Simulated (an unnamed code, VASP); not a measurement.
# What r²SCAN cost for FeSb

The system is a crystal of composition FeSb. A run at the r²SCAN level (6 atoms, 6×6×8 k mesh) finished in 2.7 min in the unnamed code, on 1 thread of an Arm Neoverse V1.

Starting cell: 2 atoms, space group P6/mmm, edges of 3.287, 3.287 and 4.560 Å, angles of 90°, 90° and 120°, 21.34 Å³ per atom. Relaxation of cell and atoms, computed with VASP 6.6.1. Further output: populations. Settings: plane waves to 600 eV with PAW (Fe, Sb); a 6×6×4 k mesh; spin-polarised; PBE with 1 MPI rank on an Intel Xeon Platinum 8375C (Ice Lake). Result: relaxed volume 21.95 Å³/atom, no gap, net moment 2.91 μB.

Another cell: 6 atoms, space group P6/mmm, edges of 5.418, 5.418 and 4.372 Å, angles of 90°, 90° and 120°, 18.52 Å³ per atom. Single point with forces, stress and populations, computed with the unnamed code. Settings: plane waves to 500 eV with PAW; a 6×6×8 k mesh; spin-polarised. r²SCAN took 2.7 min on 1 thread of an Arm Neoverse V1. Result: no gap, pressure 1.9 GPa, net moment 7.92 μB.

The r²SCAN run was launched with `dft run input.yaml --threads 1 --pin off --max-ram 2560MiB --backend cpu --events-out ev --progress --plain --runs-dir out`.

Times are wall-clock times, each measured once on a shared host, where other jobs can slow it. The times of the unnamed code are those of a development build of December 2026. With spin, its times can include a search for a lower state. Some runs may not have reached the lowest state. Results belong to these settings; their convergence is not shown here.
